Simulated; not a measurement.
# CH7BFGeN: results and run times by method

CH7BFGeN (SMILES B[NH][GeH]([CH3])[F]) has 12 atoms, and is taken here as neutral and with spin multiplicity 1. A run at the CCSD(T)/def2-TZVPP level (270 basis functions) took 5.2 min, on 4 threads of a virtual AMD Turin.

Neighbour distances include: Ge–F 1.75 Å, Ge–N 1.84 Å, Ge–C 1.93 Å, B–N 1.40 Å. Single points, run with an electronic-structure code. Hardware for each run: 4 threads of a virtual AMD Turin.

| Method | Basis | Energy (hartree) | Correlation energy (hartree) | HOMO–LUMO gap (eV) | Dipole (D) | Wall time | Notes |
| --- | --- | --- | --- | --- | --- | --- | --- |
| LDA | def2-TZVPP (270 functions) | −2294.01315 | – | 5.99 | – | 1.9 s |  |
| revPBE-D4 | def2-TZVPP (270 functions) | −2298.73783 | – | 6.27 | – | 2.7 s |  |
| B97M-V | def2-TZVPP (270 functions) | −2298.53219 | – | 6.88 | – | 7.5 s |  |
| r²SCAN-D4 | def2-TZVPP (270 functions) | −2298.83020 | – | 6.90 | 2.79 | 4.7 s | also forces |
| BHLYP-D4 | def2-TZVPP (270 functions) | −2298.83933 | – | 10.79 | – | 4.0 s |  |
| HSE06-D4 | def2-TZVPP (270 functions) | −2298.43671 | – | 7.77 | – | 4.8 s |  |
| PBE0-D4 | def2-TZVPP (270 functions) | −2298.44826 | – | 8.56 | – | 4.1 s |  |
| PBE-QIDH | def2-TZVPP (270 functions) | −2298.09190 | – | – | – | 9.5 s | 13 frozen orbitals |
| MP2 | def2-QZVPP (527 functions) | −2297.45000 | −1.31836 | – | – | 40 s | 13 frozen orbitals |
| RPA@PBE | def2-TZVPP (270 functions) | −2297.61020 | −1.60416 | – | – | 8.6 s | 13 frozen orbitals |
| CCSD(T) | def2-TZVPP (270 functions) | −2297.14702 | −1.06823 | – | – | 5.2 min | 13 frozen orbitals |

At the same numerical settings on the same kind of machine, PBE-QIDH/def2-TZVPP took about 4.9 times as long as LDA/def2-TZVPP, RPA@PBE/def2-TZVPP about 4.4 times and CCSD(T)/def2-TZVPP about 160 times. No ratio to LDA/def2-TZVPP is drawn for r²SCAN-D4/def2-TZVPP or MP2/def2-QZVPP, since the runs differ in settings.

Times are wall-clock times, each measured once on a shared host, where other jobs can slow it. The times of the program are those of a development build of December 2026. Unless noted, its times include a search for a lower state from other starts. Results belong to these settings; their convergence is not shown here.
